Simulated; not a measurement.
BeIn32As32 at 2 levels of theory: results, times and hardware

The system is a supercell of composition BeIn32As32. A run at the HSE06 level (65 atoms, 1×1×1 shifted k mesh) needed 82 s, on one NVIDIA GB300 GPU and 8 threads of an Arm Neoverse V2. Every run below took under five minutes.

Cell: 65 atoms, edges of 12.175 Å, angles of 90°, 27.76 Å³ per atom. Single point with forces, populations and analysis of states, run with an electronic-structure code. Settings: plane waves to 420 eV with PAW; a 1×1×1 shifted k mesh; no spin polarisation; symmetry off. HSE06 took 82 s on one NVIDIA GB300 GPU and 8 threads of an Arm Neoverse V2. Result: largest force 0.115 eV/Å.

At one k point in this cell, the results of HSE06 may be off.

Starting cell: 65 atoms, edges of 12.175 Å, angles of 90°, 27.76 Å³ per atom. Its atoms' positions may differ from those above. Relaxation of the atoms, run with an electronic-structure code. Further output: populations. Settings: plane waves to 420 eV with PAW; a 1×1×1 shifted k mesh; no spin polarisation; symmetry off. PBEsol took 11 s on one NVIDIA GB300 GPU and 8 threads of an Arm Neoverse V2. Result: gap 0.21 eV.

The HSE06 run was launched with:
    dft run in.yaml --threads 8 --pin off --max-ram 118750MiB --runs-dir r --events-out ev --progress --plain --backend cuda --devices 0,

Each time is the wall time of a single run on a shared host, where other jobs can slow it. Other jobs may have used the GPU too. The program was a development build of December 2026, and later builds may differ in speed. Gaps lie between the cell's highest filled and lowest empty level on the k mesh. Results belong to these settings; their convergence is not shown here.
